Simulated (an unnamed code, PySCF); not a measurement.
How long does CCSD(T) take for HfBr3F?

HfBr3F (SMILES [F][Hf]([Br])([Br])[Br]) has 5 atoms, and is taken here as neutral and with spin multiplicity 1. A run at the CCSD(T)/def2-TZVPP level (231 basis functions) finished in PySCF, on 2 threads of an Intel Xeon 6975P-C (Granite Rapids).

Neighbour distances: Hf–Br 2.48 Å, Hf–F 1.88 Å. Single points, run with the unnamed code. Settings: core potential. Hardware for each run: 4 threads of an Arm Neoverse V1.

Method        Basis                       Energy (hartree)  Correlation energy (hartree)  HOMO–LUMO gap (eV)  Dipole (D)  Wall time  Notes
LDA           def2-TZVPP (231 functions)  −7859.29954       –                             4.68                –           2.1 s
BLYP-D4       def2-TZVPP (231 functions)  −7870.77268       –                             4.71                –           4.2 s
B97M-V        def2-TZVPP (231 functions)  −7869.29890       –                             5.38                –           21 s
r²SCAN-D4     def2-TZVPP (231 functions)  −7870.65832       –                             5.26                0.13        12 s       also forces
CAM-B3LYP-D4  def2-TZVPP (231 functions)  −7871.02853       –                             9.09                –           11 s
HSE06-D4      def2-TZVPP (231 functions)  −7869.72499       –                             6.00                –           9.5 s
PBE0-D4       def2-TZVPP (231 functions)  −7869.71656       –                             6.76                –           9.0 s
PBE-QIDH      def2-TZVPP (231 functions)  −7868.69728       –                             –                   –           14 s       28 frozen orbitals
MP2           def2-TZVPP (231 functions)  −7865.94885       −1.38476                      –                   –           7.0 s      28 frozen orbitals
RPA@PBE       def2-TZVPP (231 functions)  −7866.50277       −2.02886                      –                   –           12 s       28 frozen orbitals
CCSD(T)       def2-SVP (142 functions)    −7864.58618       −1.11748                      –                   –           54 s       28 frozen orbitals

With matching settings and hardware, PBE-QIDH/def2-TZVPP took about 6.4 times as long as LDA/def2-TZVPP, MP2/def2-TZVPP about 3.3 times and RPA@PBE/def2-TZVPP about 5.7 times. No ratio to LDA/def2-TZVPP is drawn for r²SCAN-D4/def2-TZVPP or CCSD(T)/def2-SVP, since the runs differ in settings.

Neighbour distances: Hf–Br 2.48 Å, Hf–F 1.88 Å. Single points, computed with PySCF 2.14.0. Settings: def2-TZVPP (231 functions); density fitting; core potential. Hardware for each run: 2 threads of an Intel Xeon 6975P-C (Granite Rapids).

Method     Energy (hartree)  Correlation energy (hartree)  HOMO–LUMO gap (eV)  Dipole (D)  Notes
PBE-D4     −7869.48472       –                             4.76                0.17
r²SCAN-D4  −7870.65798       –                             5.26                0.13
B3LYP-D4   −7870.82028       –                             6.31                0.22
B2PLYP     −7869.30683       –                             –                   –           43 frozen orbitals
MP2        −7865.60523       −1.04130                      –                   –           43 frozen orbitals
CCSD(T)    −7865.67938       −1.11545                      –                   –           43 frozen orbitals

MP2 gives 93 % of the correlation energy of CCSD(T).

The CCSD(T)/def2-TZVPP run was launched with:
    python input.py

Each time is the wall time of a single run on a shared host, where other jobs can slow it. The times of the unnamed code are those of a development build of December 2026. Unless noted, its times include a search for a lower state from other starts. Results belong to these settings; their convergence is not shown here.
